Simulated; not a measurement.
# How long does HSE06 take for ScSi11O24?

The system is a supercell of composition ScSi11O24. A run at the HSE06 level (36 atoms, 1×1×1 shifted k mesh) took 4.0 min, on 8 threads of an Intel Xeon at 2.5 GHz (Skylake/Cascade Lake), building on an earlier run. Every run below took under five minutes.

Cell: 36 atoms, edges of 7.454, 7.454 and 10.042 Å, angles of 70.3°, 70.3° and 71.4°, 13.36 Å³ per atom. Single points with forces, computed with an electronic-structure code. Settings: a 1×1×1 shifted k mesh; spin-polarised; total moment held. Each run used 8 threads of an Intel Xeon at 2.5 GHz (Skylake/Cascade Lake).

| Method | Basis | Gap (eV) | Largest force (eV/Å) | Net moment (μB) | Wall time | Notes |
| --- | --- | --- | --- | --- | --- | --- |
| PBE | PAW (an earlier set), 550 eV | 0.12 | 0.024 | 1.00 | 20 s |  |
| r²SCAN | PAW (an earlier set), 500 eV | 0.15 | 0.411 | 1.00 | 30 s |  |
| HSE06 | PAW (an earlier set), 420 eV | 0.58 | 0.952 | 1.00 | 4.0 min | started from an earlier run; also populations, field gradients and analysis of states |

No ratio to PBE is drawn for r²SCAN or HSE06, since the runs differ in settings. At one k point in this cell, the results of HSE06 may be off.

The HSE06 run was launched with `dft run input.yaml --threads 8 --pin off --max-ram 19783MiB --backend cpu --events-out ev --progress --plain --runs-dir out`.

Each time is the wall time of a single run on a host shared with other jobs, which makes it rough. The program was a development build of December 2026, and later builds may differ in speed. With spin, its times can include a search for a lower state. Gaps lie between the cell's highest filled and lowest empty level on the k mesh. The 1×1×1 mesh is coarse, and a denser one would cost more. Results belong to these settings; their convergence is not shown here.
